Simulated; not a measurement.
# Timings for La2RhP3: PBEsol and r²SCAN

The system is a crystal of composition La2RhP3. A relaxation of cell and atoms at the r²SCAN+rVV10 level (6 atoms, 6×6×4 k mesh) took 2.0 min, on 2 threads of an Intel Xeon Platinum 8175M (Skylake). Every run below took under five minutes.

Starting cell: 6 atoms, space group P-3m1, edges of 4.227, 4.227 and 8.140 Å, angles of 90°, 90° and 120°, 21.00 Å³ per atom. Relaxation of cell and atoms, run with an electronic-structure code. Settings: plane waves to 500 eV with PAW; a 6×6×4 k mesh; no spin polarisation. r²SCAN+rVV10 took 2.0 min on 2 threads of an Intel Xeon Platinum 8175M (Skylake). Result: relaxed volume 21.61 Å³/atom, no gap.

Starting cell: 6 atoms, space group P1, edges of 4.067, 4.147 and 8.624 Å, angles of 90.9°, 89.1° and 120.4°, 20.90 Å³ per atom. Relaxation of cell and atoms, computed with an electronic-structure code. Settings: plane waves to 420 eV with PAW; a 6×6×2 k mesh; no spin polarisation. PBEsol took 58 s on 2 threads of an Arm Neoverse V1. Result: relaxed volume 20.52 Å³/atom, gap 0.25 eV.

The r²SCAN+rVV10 run was launched with `dft run input.yaml --threads 2 --pin off --max-ram 2211MiB --backend cpu --events-out ev --progress --plain --runs-dir out`.

Times are wall-clock times, each measured once on a shared host, where other jobs can slow it. The program was a development build of December 2026, and later builds may differ in speed. Gaps are read on the k mesh, which can miss the band edges. The results hold for the settings shown, and need not be converged.
